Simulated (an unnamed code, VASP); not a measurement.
# Sr2MgH6: results and run times by method

The system is a crystal of composition Sr2MgH6. A relaxation of cell and atoms at the r²SCAN+rVV10 level (9 atoms, 8×8×4 k mesh) took 2.1 h in VASP, with 1 MPI rank on an AMD EPYC (Zen 5).

Starting cell: 9 atoms, space group C2/m, edges of 4.304, 4.304 and 8.449 Å, angles of 105.9°, 105.9° and 46.2°, 11.97 Å³ per atom. Relaxation of cell and atoms, computed with VASP 6.6.1. Settings: plane waves to 660 eV with PAW (H, Mg, Sr_sv); an 8×8×4 k mesh; no spin polarisation. r²SCAN+rVV10 took 2.1 h with 1 MPI rank on an AMD EPYC (Zen 5). Result: relaxed volume 12.32 Å³/atom, gap 2.40 eV.

The time of r²SCAN+rVV10 includes a first relaxation with PBE, which took 23 min.

Starting cell: 9 atoms, space group C2/m, edges of 5.050, 5.050 and 7.011 Å, angles of 111.5°, 111.5° and 41.4°, 12.08 Å³ per atom. Relaxation of cell and atoms, computed with the unnamed code. Settings: plane waves to 420 eV with PAW; a 6×6×4 k mesh; no spin polarisation; PBEsol. Result: relaxed volume 11.97 Å³/atom, gap 1.72 eV.

Each step of the r²SCAN+rVV10 run was launched with `mpirun -np 1 vasp_std > vasp.out`.

Times are wall-clock times, each measured once on a shared host, where other jobs can slow it. Gaps are read on the k mesh, which can miss the band edges. The results hold for the settings shown, and need not be converged.
